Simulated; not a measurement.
# ZrNH4OF3 at 2 levels of theory: results, times and hardware

ZrNH4OF3 has 10 atoms, and is taken here as neutral and with spin multiplicity 1. A geometry optimisation at the PBE0-D4/def2-SVP level (121 basis functions) needed 81 s, on 4 threads of an Intel Xeon Platinum 8259CL (Cascade Lake). Every run below took under five minutes.

Neighbour distances at the start: Zr–F 1.90 to 1.96 Å, Zr–N 2.01 Å, O–H 0.97 to 0.99 Å, N–H 1.02 Å. No bond of normal length joins ZrNH2F3 and H2O, which come within 2.12 Å. Geometry optimisation, run with an electronic-structure code. Settings: def2-SVP (121 functions); core potential. PBE0-D4 took 81 s on 4 threads of an Intel Xeon Platinum 8259CL (Cascade Lake). Result: energy −478.51281 hartree, dipole 4.89 D.

Neighbour distances at the start: Zr–F 1.91 to 1.92 Å, Zr–N 2.16 Å, O–H 0.98 to 1.00 Å, N–H 1.03 Å. No bond of normal length joins ZrNH2F3 and H2O, which come within 2.26 Å. Geometry optimisation, run with an electronic-structure code. Settings: def2-SVP (121 functions); core potential. PBE-D4 took 17 s on 4 threads of an Arm Neoverse V2. Result: energy −478.54255 hartree, dipole 4.32 D.

The PBE0-D4 run was launched with `dft run input.yaml --threads 4 --pin off --max-ram 5120MiB --backend cpu --events-out ev --progress --plain --runs-dir out`.

Each time is the wall time of a single run on a host shared with other jobs, which makes it rough. The times of the program are those of a development build of December 2026. Unless noted, its times include a search for a lower state from other starts. The results hold for the settings shown, and need not be converged.
